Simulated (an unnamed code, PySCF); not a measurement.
# What PBE and CCSD(T) cost for C4H7Cl

C4H7Cl (SMILES CC(C)=CCl) has 12 atoms, and is taken here as neutral and with spin multiplicity 1. A run at the CCSD(T)/def2-TZVPP level (264 basis functions) needed 2.8 min in the unnamed code, on 4 threads of an Arm Neoverse V2.

Neighbour distances: C–Cl 1.73 Å, C–C 1.33 to 1.50 Å, C–H 1.08 to 1.09 Å. Single points, computed with the unnamed code. Hardware for each run: 4 threads of an Arm Neoverse V2.

| Method | Basis | Energy (hartree) | Correlation energy (hartree) | HOMO–LUMO gap (eV) | Dipole (D) | Wall time | Notes |
| --- | --- | --- | --- | --- | --- | --- | --- |
| PBE-D4 | def2-TZVPP (264 functions) | −616.50026 | – | 4.96 | 1.82 | 2.5 s | also forces |
| r²SCAN-D4 | def2-TZVPP (264 functions) | −616.77070 | – | 5.38 | 1.96 | 4.5 s | also forces |
| B3LYP-D4 | def2-TZVPP (264 functions) | −616.93518 | – | 6.64 | 1.89 | 4.4 s | also forces |
| PBE0-D4 | def2-TZVPP (264 functions) | −616.55964 | – | 7.09 | – | 3.1 s |  |
| ωB97X-V | def2-TZVPP (264 functions) | −616.78405 | – | 11.57 | – | 7.0 s |  |
| B2PLYP | def2-TZVPP (264 functions) | −616.61774 | – | – | – | 5.5 s | 9 frozen orbitals |
| MP2 | def2-QZVPP (508 functions) | −616.04975 | −0.92853 | – | – | 25 s | 9 frozen orbitals |
| CCSD(T) | def2-TZVPP (264 functions) | −616.05941 | −0.95812 | – | – | 2.8 min | 9 frozen orbitals |

With matching settings and hardware, r²SCAN-D4/def2-TZVPP took about 1.8 times as long as PBE-D4/def2-TZVPP, and B3LYP-D4/def2-TZVPP about 1.8 times. No ratio to PBE-D4/def2-TZVPP is drawn for the other higher levels, since the runs differ in settings.

Neighbour distances: C–Cl 1.73 Å, C–C 1.33 to 1.50 Å, C–H 1.08 to 1.09 Å. NMR calculations, run with PySCF 2.14.0 (with in-house routines). Settings: pcSseg-2 (285 functions); density fitting. Hardware for each run: 1 thread of an Arm Neoverse N1.

| Method | Mean C shielding (ppm) | Mean H shielding (ppm) | HOMO–LUMO gap (eV) |
| --- | --- | --- | --- |
| KT3 | 108.4 | 29.17 | 5.02 |
| B97-2 | 106.5 | 29.19 | 6.76 |

The CCSD(T)/def2-TZVPP run was launched with `dft run in.yaml --threads 4 --pin off --events-out ev --progress --plain --max-ram 10444MiB`.

Each time is the wall time of a single run on a shared host, where other jobs can slow it. The unnamed code was a development build of December 2026, and later builds may differ in speed. Unless noted, its times include a search for a lower state from other starts. Results belong to these settings; their convergence is not shown here.
